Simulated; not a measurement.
# The cost of calculations on CH6GeO2

CH6GeO2 has 10 atoms, and is taken here as neutral and with spin multiplicity 1. A run at the CCSD(T)/def2-TZVPP level (225 basis functions) took 2.7 min, on 4 threads of an Intel Xeon at 2.5 GHz. Every run below took under five minutes.

Neighbour distances include: Ge–O 1.77 to 1.78 Å, C–O 1.41 Å, Ge–H 1.53 Å, O–H 0.96 Å. The geometry need not be a minimum. Single points, computed with an electronic-structure code. Each run used 4 threads of an Intel Xeon at 2.5 GHz.

| Method | Basis | Energy (hartree) | Correlation energy (hartree) | HOMO–LUMO gap (eV) | Wall time | Notes |
| --- | --- | --- | --- | --- | --- | --- |
| LDA | def2-TZVPP (225 functions) | −2264.64445 | – | – | 1.9 s |  |
| PBE-D4 | def2-TZVPP (225 functions) | −2268.74921 | – | – | 2.6 s |  |
| B97M-V | def2-TZVPP (225 functions) | −2268.84782 | – | – | 11 s |  |
| r²SCAN-D4 | def2-TZVPP (225 functions) | −2269.17359 | – | – | 4.9 s |  |
| HF | STO-3G (39 functions) | −2240.35649 | – | – | 0.35 s |  |
| B3LYP-D4 | def2-TZVPP (225 functions) | −2269.34304 | – | – | 4.0 s |  |
| PBE0-D4 | def2-TZVPP (225 functions) | −2268.81030 | – | 8.49 | 4.6 s |  |
| ωB97M-V | def2-TZVPP (225 functions) | −2269.08909 | – | – | 13 s |  |
| PBE-QIDH | def2-TZVPP (225 functions) | −2268.45752 | – | – | 11 s | 12 frozen orbitals |
| MP2 | def2-QZVPP (440 functions) | −2267.85508 | −1.23002 | – | 35 s | 12 frozen orbitals |
| RPA@PBE | def2-TZVPP (225 functions) | −2267.95211 | −1.44641 | – | 9.0 s | 12 frozen orbitals |
| CCSD(T) | def2-TZVPP (225 functions) | −2267.54465 | −0.97149 | – | 2.7 min | 12 frozen orbitals |

At the same numerical settings on the same kind of machine, PBE-QIDH/def2-TZVPP took about 4.1 times as long as PBE-D4/def2-TZVPP, RPA@PBE/def2-TZVPP about 3.5 times and CCSD(T)/def2-TZVPP about 62 times. No ratio to PBE-D4/def2-TZVPP is drawn for MP2/def2-QZVPP, since the runs differ in settings.

The CCSD(T)/def2-TZVPP run was launched with `dft run in.yaml --threads 4 --pin off --events-out ev --progress --plain --max-ram 9574MiB`.

Times are wall-clock times, each measured once on a host shared with other jobs, which makes it rough. The program was a development build of December 2026, and later builds may differ in speed. Unless noted, its times include a search for a lower state from other starts. The results hold for the settings shown, and need not be converged.
